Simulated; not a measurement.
The cost of calculations on CH4FInS

CH4FInS has 8 atoms, and is taken here as neutral and with spin multiplicity 1. A run at the CCSD(T)/def2-SVP level (92 basis functions) finished in 30 s, on 1 thread of an AMD EPYC (Zen 3).

Neighbour distances include: In–C 2.44 Å, C–S 1.84 Å, S–H 1.38 Å, F–H 1.00 Å. No bond of normal length joins CH3InS and HF, which come within 1.95 Å. Single points, computed with an electronic-structure code. Settings: core potential. Each run used 1 thread of an AMD EPYC (Zen 3).

Method   Basis                       Energy (hartree)  Correlation energy (hartree)  HOMO–LUMO gap (eV)  Dipole (D)  Wall time  Notes
PBE0     def2-TZVPD (215 functions)  −728.48107        –                             4.18                1.56        35 s       also forces
MP2      def2-TZVPP (210 functions)  −727.35004        −0.90856                      –                   –           27 s       11 frozen orbitals
CCSD(T)  def2-SVP (92 functions)     −726.74018        −0.61344                      –                   –           30 s       11 frozen orbitals

No ratio to PBE0/def2-TZVPD is drawn for MP2/def2-TZVPP or CCSD(T)/def2-SVP, since the runs differ in settings.

The CCSD(T)/def2-SVP run was launched with:
    dft run input.yaml --threads 1 --pin off --max-ram 2610MiB --events-out events.jsonl --progress --plain --runs-dir runs

Each time is the wall time of a single run on a host shared with other jobs, which makes it rough. The times of the program are those of a development build of December 2026. Unless noted, its times include a search for a lower state from other starts. Results belong to these settings; their convergence is not shown here.
